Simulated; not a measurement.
# Timings for Mg2Mn3AlS8: PBE and r²SCAN

The system is a crystal of composition Mg2Mn3AlS8. A run at the r²SCAN level (14 atoms, 6×6×6 k mesh) took 14 min, on 1 thread of an Arm Neoverse N1.

Cell: 14 atoms, space group R-3m, edges of 7.263 Å, angles of 60.3°, 19.47 Å³ per atom. Single points with forces, stress, populations and field gradients, computed with an electronic-structure code. Settings: a 6×6×6 k mesh; spin-polarised. Each run used 1 thread of an Arm Neoverse N1.

| Method | Basis | Gap (eV) | Pressure (GPa) | Largest force (eV/Å) | Net moment (μB) | Wall time | Notes |
| --- | --- | --- | --- | --- | --- | --- | --- |
| PBE | PAW, 420 eV | none | −1.1 | 0.297 | 3.85 | 15 min | also fields on a grid |
| r²SCAN | PAW, 500 eV | none | −0.5 | 0.169 | 12.00 | 14 min |  |

No ratio is drawn from the two times, since the runs differ in settings.

The r²SCAN run was launched with `dft run input.yaml --threads 1 --pin off --max-ram 3072MiB --backend cpu --events-out ev --progress --plain --runs-dir out`.

Times are wall-clock times, each measured once on a host shared with other jobs, which makes it rough. The program was a development build of December 2026, and later builds may differ in speed. With spin, its times can include a search for a lower state. Results belong to these settings; their convergence is not shown here.
